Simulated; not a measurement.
# WN4H6: results and run times by method

WN4H6 has 11 atoms, and is taken here as neutral and with spin multiplicity 3, which need not be its ground state. A run at the PBE0-D4/def2-TZVP level (200 basis functions) took 17 s, on 4 threads of an Arm Neoverse V2. Every run below took under a minute.

Neighbour distances: W–N 1.66 to 1.96 Å, N–H 1.01 to 1.02 Å. Single points, run with an electronic-structure code. Settings: def2-TZVP (200 functions); unrestricted; no search from other starts; core potential. Each one ran with 4 threads of an Arm Neoverse V2.
- PBE-D4 (started from an earlier run): 14 s; energy −289.55790 hartree
- r²SCAN-D4 (started from an earlier run): 24 s; energy −289.67672 hartree
- PBE0-D4: 17 s; energy −289.48524 hartree

No ratio to PBE-D4 is drawn for r²SCAN-D4 or PBE0-D4, because of different settings or a start from an earlier run.

The PBE0-D4 run was launched with `dft run in.yaml --threads 4 --pin off --events-out ev --progress --plain --max-ram 3916MiB`.

Each time is the wall time of a single run on a host shared with other jobs, which makes it rough. The times of the program are those of a development build of December 2026. Results belong to these settings; their convergence is not shown here.
